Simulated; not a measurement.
# C4H4Cl2F2 at 2 levels of theory: results, times and hardware

C4H4Cl2F2 (SMILES FCC(Cl)=C(Cl)CF) has 12 atoms, and is taken here as neutral and with spin multiplicity 1. A run at the r²SCAN-D4/def2-SVP level (140 basis functions) took 1.4 s, on 4 threads of an Arm Neoverse V2.

Neighbour distances: C–Cl 1.72 Å, C–F 1.37 Å, C–C 1.34 to 1.51 Å, C–H 1.09 to 1.10 Å. Single points, computed with an electronic-structure code. Each run used 4 threads of an Arm Neoverse V2.

| Method | Basis | Energy (hartree) | Wall time | Notes |
| --- | --- | --- | --- | --- |
| r²SCAN-D4 | def2-SVP (140 functions) | −1274.08316 | 1.4 s | no search from other starts |
| HF | STO-3G (52 functions) | −1257.12379 | 0.18 s |  |

No cost ratio is given, since the runs differ in settings.

The r²SCAN-D4/def2-SVP run was launched with `dft run input.yaml --threads 4 --pin off --max-ram 7830MiB --events-out events.jsonl --progress --plain --runs-dir runs`.

Times are wall-clock times, each measured once on a shared host, where other jobs can slow it. The times of the program are those of a development build of December 2026. Unless noted, its times include a search for a lower state from other starts. Results belong to these settings; their convergence is not shown here.
